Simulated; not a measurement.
# The cost of calculations on GaGeNH5

GaGeNH5 has 8 atoms, and is taken here as neutral and with spin multiplicity 2. A run at the r²SCAN-D4/def2-SVP level (103 basis functions) took 2.9 s, on 2 threads of an Intel Xeon Platinum 8488C (Sapphire Rapids).

Neighbour distances: Ga–Ge 2.96 Å, Ga–N 1.93 Å, Ge–H 1.61 to 1.62 Å, N–H 1.02 Å. Single points, run with an electronic-structure code. Settings: unrestricted. Hardware for each run: 2 threads of an Intel Xeon Platinum 8488C (Sapphire Rapids).
- r²SCAN-D4 (def2-SVP, 103 functions; no search from other starts): 2.9 s; energy −4058.96800 hartree
- HF (STO-3G, 46 functions): 14 s; energy −4009.25474 hartree

No cost ratio is given, since the runs differ in settings. ⟨S²⟩ of the unrestricted determinant reaches 1.70, against 0.75 for a pure spin state.

The r²SCAN-D4/def2-SVP run was launched with `dft run input.yaml --threads 2 --pin off --max-ram 4350MiB --events-out events.jsonl --progress --plain --runs-dir runs`.

Each time is the wall time of a single run on a host shared with other jobs, which makes it rough. The program was a development build of December 2026, and later builds may differ in speed. Unless noted, its times include a search for a lower state from other starts. The results hold for the settings shown, and need not be converged.
